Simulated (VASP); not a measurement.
# What PBE and r²SCAN cost for CsVBr3

The system is a crystal of composition CsVBr3. A run at the r²SCAN level (10 atoms, 4×4×5 k mesh) finished in 22 min in VASP, with 1 MPI rank on an Intel Xeon.

Cell: 10 atoms, space group P6_3/mmc, edges of 7.570, 7.570 and 6.320 Å, angles of 90°, 90° and 120°, 31.36 Å³ per atom. Single points with forces, stress, populations and fields on a grid, run with VASP 6.6.1. Settings: plane waves to 520 eV with PAW (Br, Cs_sv, V_sv); spin-polarised.

| Method | k mesh | Gap (eV) | Pressure (GPa) | Largest force (eV/Å) | Net moment (μB) | Wall time | Hardware |
| --- | --- | --- | --- | --- | --- | --- | --- |
| PBE | 4×4×4 | 0.34 | 1.4 | 0.031 | 5.99 | 5.3 min | 1 MPI rank, Intel Xeon 6975P-C (Granite Rapids) |
| r²SCAN | 4×4×5 | 1.45 | 1.1 | 0.120 | 6.00 | 22 min | 1 MPI rank, Intel Xeon |

No ratio is drawn from the two times, since the runs differ in hardware and settings. The time of r²SCAN includes a first step with PBE, which took 5.8 min.

Each step of the r²SCAN run was launched with `mpirun -np 1 vasp_std > vasp.out`.

Times are wall-clock times, each measured once on a shared host, where other jobs can slow it. Gaps are read on the k mesh, which can miss the band edges. The results hold for the settings shown, and need not be converged.
